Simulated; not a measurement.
What PBE and r²SCAN cost for MgNi2Sn

The system is a crystal of composition MgNi2Sn. A relaxation of cell and atoms at the r²SCAN level (4 atoms, 14×14×14 k mesh) needed 1.9 min, on 1 thread of an AMD EPYC 7R43 (Zen 3). Every run below took under five minutes.

Starting cell: 4 atoms, space group Fm-3m, edges of 4.372 Å, angles of 60°, 14.77 Å³ per atom. Relaxations of cell and atoms, computed with an electronic-structure code. Settings: a 14×14×14 k mesh; no spin polarisation.

Method  Basis        Relaxed volume (Å³/atom)  Gap (eV)  Wall time  Hardware
PBE     PAW, 420 eV  14.76                     none      36 s       1 thread, Arm Neoverse V1
r²SCAN  PAW, 500 eV  14.26                     none      1.9 min    1 thread, AMD EPYC 7R43 (Zen 3)

No ratio is drawn from the two times, since the runs differ in hardware and settings.

The r²SCAN run was launched with:
    dft run input.yaml --threads 1 --pin off --max-ram 2560MiB --backend cpu --events-out ev --progress --plain --runs-dir out

Each time is the wall time of a single run on a shared host, where other jobs can slow it. The program was a development build of December 2026, and later builds may differ in speed. The results hold for the settings shown, and need not be converged.
